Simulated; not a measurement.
CH4CuGaOSi at 2 levels of theory: results, times and hardware

CH4CuGaOSi has 9 atoms, and is taken here as neutral and with spin multiplicity 3, which need not be its ground state. A run at the PBE0/def2-TZVPD level (258 basis functions) finished in 1.8 min, on 2 threads of an Arm Neoverse V1.

Neighbour distances include: Cu–Si 2.24 Å, Ga–O 1.87 Å, Si–O 1.66 Å, Si–C 1.90 Å. Single point, run with an electronic-structure code. Settings: def2-TZVPD (258 functions); unrestricted. PBE0 took 1.8 min on 2 threads of an Arm Neoverse V1. Result: energy −3969.89461 hartree.

Another geometry was used too. Neighbour distances include: Cu–Si 2.27 Å, Ga–O 1.83 Å, Si–O 1.63 Å, Si–C 1.94 Å. Single point, run with an electronic-structure code. Settings: def2-SVP (129 functions); unrestricted; no search from other starts. r²SCAN-D4 took 12 s on 2 threads of an Arm Neoverse V1. Result: energy −3969.80470 hartree.

The PBE0/def2-TZVPD run was launched with:
    dft run input.yaml --threads 2 --pin off --max-ram 4350MiB --events-out events.jsonl --progress --plain --runs-dir runs

Times are wall-clock times, each measured once on a host shared with other jobs, which makes it rough. The program was a development build of December 2026, and later builds may differ in speed. Unless noted, its times include a search for a lower state from other starts. The results hold for the settings shown, and need not be converged.
